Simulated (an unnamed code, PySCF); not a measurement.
# The cost of calculations on C4H4OS

C4H4OS (SMILES Oc1cccs1) has 10 atoms, and is taken here as neutral and with spin multiplicity 1. A run at the CCSD(T)/def2-TZVPP level (253 basis functions) took 4.8 min in the unnamed code, on 4 threads of an Arm Neoverse N1.

Neighbour distances include: C–S 1.72 Å, C–O 1.35 Å, C–C 1.36 to 1.42 Å, O–H 0.96 Å. Single points, computed with the unnamed code. Each one ran with 4 threads of an Arm Neoverse N1.

| Method | Basis | Energy (hartree) | Correlation energy (hartree) | HOMO–LUMO gap (eV) | Dipole (D) | Wall time | Notes |
| --- | --- | --- | --- | --- | --- | --- | --- |
| BLYP-D4 | def2-TZVPP (253 functions) | −628.27549 | – | 4.17 | – | 3.9 s |  |
| revPBE-D4 | def2-TZVPP (253 functions) | −628.22835 | – | 4.22 | – | 3.7 s |  |
| B97M-V | def2-TZVPP (253 functions) | −628.21531 | – | 4.61 | – | 16 s |  |
| r²SCAN-D4 | def2-TZVPP (253 functions) | −628.18185 | – | 4.54 | 1.78 | 9.0 s | also forces |
| HSE06-D4 | def2-TZVPP (253 functions) | −627.91830 | – | 5.38 | – | 6.0 s |  |
| LC-ωPBE | def2-TZVPP (253 functions) | −628.05588 | – | 10.84 | – | 4.7 s |  |
| PBE0-D4 | def2-TZVPP (253 functions) | −627.93797 | – | 6.15 | – | 5.5 s |  |
| B2PLYP | def2-TZVPP (253 functions) | −628.01916 | – | – | – | 11 s | 10 frozen orbitals |
| MP2 | def2-QZVPP (475 functions) | −627.40545 | −1.11820 | – | – | 43 s | 10 frozen orbitals |
| RPA@PBE | def2-TZVPP (253 functions) | −627.83810 | −1.63375 | – | – | 9.5 s | 10 frozen orbitals |
| CCSD(T) | def2-TZVPP (253 functions) | −627.38556 | −1.11946 | – | – | 4.8 min | 10 frozen orbitals |

On like hardware and at like settings, B2PLYP/def2-TZVPP took about 2.7 times as long as BLYP-D4/def2-TZVPP, RPA@PBE/def2-TZVPP about 2.5 times and CCSD(T)/def2-TZVPP about 74 times. No ratio to BLYP-D4/def2-TZVPP is drawn for r²SCAN-D4/def2-TZVPP or MP2/def2-QZVPP, since the runs differ in settings.

Another geometry was used too. Neighbour distances include: C–S 1.73 to 1.74 Å, C–O 1.35 Å, C–C 1.35 to 1.42 Å, O–H 0.96 Å. NMR calculations, run with PySCF 2.14.0 (with in-house routines). Settings: density fitting. Each one ran with 1 thread of an Intel Xeon Platinum 8488C (Sapphire Rapids).

| Method | Basis | Mean C shielding (ppm) | Mean H shielding (ppm) | HOMO–LUMO gap (eV) | Notes |
| --- | --- | --- | --- | --- | --- |
| OLYP | cc-pVTZ (240 functions) | 64.1 | 25.40 | 4.19 | continuum solvent, dimethylsulfoxide |
| PBE0 | pcSseg-1 (129 functions) | 55.8 | 25.77 | 6.16 |  |

The CCSD(T)/def2-TZVPP run was launched with `dft run in.yaml --threads 4 --pin off --events-out ev --progress --plain --max-ram 10444MiB`.

Times are wall-clock times, each measured once on a shared host, where other jobs can slow it. The unnamed code was a development build of December 2026, and later builds may differ in speed. Unless noted, its times include a search for a lower state from other starts. The results hold for the settings shown, and need not be converged.
